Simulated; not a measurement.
# How long does CCSD(T) take for CH2AgB?

CH2AgB (SMILES C=[B][Ag]) has 5 atoms, and is taken here as neutral and with spin multiplicity 1. A run at the CCSD(T)/def2-TZVPP level (146 basis functions) needed 22 s, on 1 thread of an Intel Xeon 6975P-C (Granite Rapids).

Neighbour distances: Ag–B 2.06 Å, B–C 1.40 Å, C–H 1.10 Å. Single points, computed with an electronic-structure code. Settings: core potential. Each one ran with 1 thread of an Intel Xeon 6975P-C (Granite Rapids).

| Method | Basis | Energy (hartree) | Correlation energy (hartree) | HOMO–LUMO gap (eV) | Dipole (D) | Wall time | Notes |
| --- | --- | --- | --- | --- | --- | --- | --- |
| PBE0 | def2-TZVPD (132 functions) | −211.00469 | – | 3.75 | 3.85 | 2.0 s | also forces |
| CCSD(T) | def2-TZVPP (146 functions) | −210.72972 | −0.95547 | – | – | 22 s | 2 frozen orbitals |

No cost ratio is given, since the runs differ in settings.

Another geometry was used too. Neighbour distances: Ag–B 2.08 Å, B–C 1.40 Å, C–H 1.08 Å. Single point, run with an electronic-structure code. Settings: def2-SVP (69 functions); no search from other starts; core potential. r²SCAN-D4 took 0.88 s on 1 thread of an Intel Xeon 6975P-C (Granite Rapids). Result: energy −210.99581 hartree.

The CCSD(T)/def2-TZVPP run was launched with `dft run input.yaml --threads 1 --pin off --max-ram 2610MiB --events-out events.jsonl --progress --plain --runs-dir runs`.

Each time is the wall time of a single run on a host shared with other jobs, which makes it rough. The times of the program are those of a development build of December 2026. Unless noted, its times include a search for a lower state from other starts. Results belong to these settings; their convergence is not shown here.
